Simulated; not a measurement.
# How long does CCSD(T) take for C5H12S?

C5H12S (SMILES CCC(C)(C)S) has 18 atoms, and is taken here as neutral and with spin multiplicity 1. A run at the CCSD(T)/def2-TZVPP level (365 basis functions) needed 8.5 s, on one NVIDIA H100 GPU and 2 threads of an AMD EPYC 7R13 (Zen 3). Every run below took under ten seconds.

Neighbour distances: C–S 1.84 Å, C–C 1.52 to 1.53 Å, S–H 1.34 Å, C–H 1.09 to 1.10 Å. Single points, run with an electronic-structure code. Hardware for each run: one NVIDIA H100 GPU and 2 threads of an AMD EPYC 7R13 (Zen 3).

| Method | Basis | Energy (hartree) | Correlation energy (hartree) | HOMO–LUMO gap (eV) | Dipole (D) | Wall time | Notes |
| --- | --- | --- | --- | --- | --- | --- | --- |
| BLYP-D4 | def2-TZVPP (365 functions) | −595.94148 | – | 5.09 | – | 2.8 s |  |
| revPBE-D4 | def2-TZVPP (365 functions) | −595.95134 | – | 5.20 | – | 3.5 s |  |
| B97M-V | def2-TZVPP (365 functions) | −595.95064 | – | 5.69 | – | 5.5 s |  |
| r²SCAN-D4 | def2-TZVPP (365 functions) | −595.89251 | – | 5.73 | 1.73 | 4.8 s | also forces |
| CAM-B3LYP-D4 | def2-TZVPP (365 functions) | −595.94532 | – | 9.61 | – | 4.8 s |  |
| HSE06-D4 | def2-TZVPP (365 functions) | −595.64813 | – | 6.54 | – | 4.9 s |  |
| PBE0-D4 | def2-TZVPP (365 functions) | −595.66956 | – | 7.32 | – | 3.0 s |  |
| PBE-QIDH | def2-TZVPP (365 functions) | −595.55017 | – | – | – | 2.8 s | 10 frozen orbitals |
| MP2 | def2-QZVPP (715 functions) | −595.10743 | −1.14254 | – | – | 5.5 s | 10 frozen orbitals |
| RPA@PBE | def2-TZVPP (365 functions) | −595.69345 | −1.80988 | – | – | 4.2 s | 10 frozen orbitals |
| CCSD(T) | def2-TZVPP (365 functions) | −595.13370 | −1.18941 | – | – | 8.5 s | 10 frozen orbitals |

No ratio to BLYP-D4/def2-TZVPP is drawn for the higher levels, because of different settings or a GPU on a shared host.

The CCSD(T)/def2-TZVPP run was launched with `dft run in.yaml --threads 2 --pin off --events-out ev --progress --plain --max-ram 31744MiB --backend cuda --devices 0, --max-vram 18GiB`.

Times are wall-clock times, each measured once on a shared host, where other jobs can slow it. Other jobs may have used the GPU too. The program was a development build of December 2026, and later builds may differ in speed. Unless noted, its times include a search for a lower state from other starts. The results hold for the settings shown, and need not be converged.
